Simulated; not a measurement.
# Timings for Pd2CdIn: PBE and r²SCAN

The system is a crystal of composition Pd2CdIn. A relaxation of cell and atoms at the r²SCAN level (4 atoms, 12×12×12 k mesh) needed 2.7 min, on 1 thread of an Arm Neoverse V1. Every run below took under five minutes.

Starting cell: 4 atoms, space group Fm-3m, edges of 4.662 Å, angles of 60°, 17.91 Å³ per atom. Relaxations of cell and atoms, computed with an electronic-structure code. Settings: a 12×12×12 k mesh; no spin polarisation.
- PBE (plane waves to 420 eV with PAW): 45 s on 1 thread of an Intel Xeon Platinum 8259CL (Cascade Lake); relaxed volume 17.72 Å³/atom, no gap
- r²SCAN (plane waves to 500 eV with PAW): 2.7 min on 1 thread of an Arm Neoverse V1; relaxed volume 17.16 Å³/atom, no gap

No ratio is drawn from the two times, since the runs differ in hardware and settings.

The r²SCAN run was launched with `dft run input.yaml --threads 1 --pin off --max-ram 2560MiB --backend cpu --events-out ev --progress --plain --runs-dir out`.

Each time is the wall time of a single run on a host shared with other jobs, which makes it rough. The times of the program are those of a development build of December 2026. The results hold for the settings shown, and need not be converged.
